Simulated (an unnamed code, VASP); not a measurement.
The cost of calculations on RbAsS3

The system is a crystal of composition RbAsS3. A relaxation of cell and atoms at the r²SCAN+rVV10 level (5 atoms, 6×6×6 k mesh) finished in 11 min in VASP, with 1 MPI rank on an Intel Xeon.

Starting cell: 5 atoms, space group Pm-3m, edges of 4.830 Å, angles of 90°, 22.54 Å³ per atom. Relaxation of cell and atoms, computed with VASP 6.6.1. Settings: plane waves to 550 eV with PAW (As, Rb_sv, S); a 6×6×6 k mesh; no spin polarisation. r²SCAN+rVV10 took 11 min with 1 MPI rank on an Intel Xeon. Result: relaxed volume 23.03 Å³/atom, no gap.

The time of r²SCAN+rVV10 includes a first relaxation with PBE, which took 80 s.

Starting cell: 10 atoms, space group P1, edges of 4.760, 9.705 and 4.867 Å, angles of 90.4°, 89.7° and 91.7°, 22.48 Å³ per atom. Relaxation of cell and atoms, run with the unnamed code. Further output: fields on a grid. Settings: plane waves to 420 eV with PAW; a 4×2×4 k mesh; no spin polarisation; PBEsol. Result: relaxed volume 28.77 Å³/atom, gap 1.02 eV.

Each step of the r²SCAN+rVV10 run was launched with:
    mpirun -np 1 vasp_std > vasp.out

Times are wall-clock times, each measured once on a host shared with other jobs, which makes it rough. Gaps are read on the k mesh, which can miss the band edges. Results belong to these settings; their convergence is not shown here.
